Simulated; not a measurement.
# What r²SCAN and CCSD(T) cost for N2H4O

N2H4O (SMILES NNO) has 7 atoms, and is taken here as neutral and with spin multiplicity 1. A run at the CCSD(T)/def2-TZVPP level (149 basis functions) finished in 24 s, on 1 thread of an Arm Neoverse V2. Every run below took under a minute.

Neighbour distances: N–O 1.42 Å, N–N 1.38 Å, O–H 0.96 Å, N–H 1.02 Å. Single points, computed with an electronic-structure code. Hardware for each run: 1 thread of an Arm Neoverse V2.

| Method | Basis | Energy (hartree) | Correlation energy (hartree) | HOMO–LUMO gap (eV) | Dipole (D) | Wall time | Notes |
| --- | --- | --- | --- | --- | --- | --- | --- |
| PBE0 | def2-TZVPD (150 functions) | −186.92588 | – | 7.69 | 0.88 | 3.3 s | also forces |
| CCSD(T) | def2-TZVPP (149 functions) | −186.79159 | −0.71599 | – | – | 24 s | 3 frozen orbitals |

No ratio is drawn from the two times, since the runs differ in settings.

Another geometry was used too. Neighbour distances: N–O 1.46 Å, N–N 1.38 Å, O–H 0.96 Å, N–H 1.02 Å. Single point, computed with an electronic-structure code. Settings: def2-SVP (62 functions); no search from other starts. r²SCAN-D4 took 1.2 s on 1 thread of an Arm Neoverse V2. Result: energy −186.79816 hartree.

The CCSD(T)/def2-TZVPP run was launched with `dft run input.yaml --threads 1 --pin off --max-ram 2610MiB --events-out events.jsonl --progress --plain --runs-dir runs`.

Each time is the wall time of a single run on a shared host, where other jobs can slow it. The program was a development build of December 2026, and later builds may differ in speed. Unless noted, its times include a search for a lower state from other starts. The results hold for the settings shown, and need not be converged.
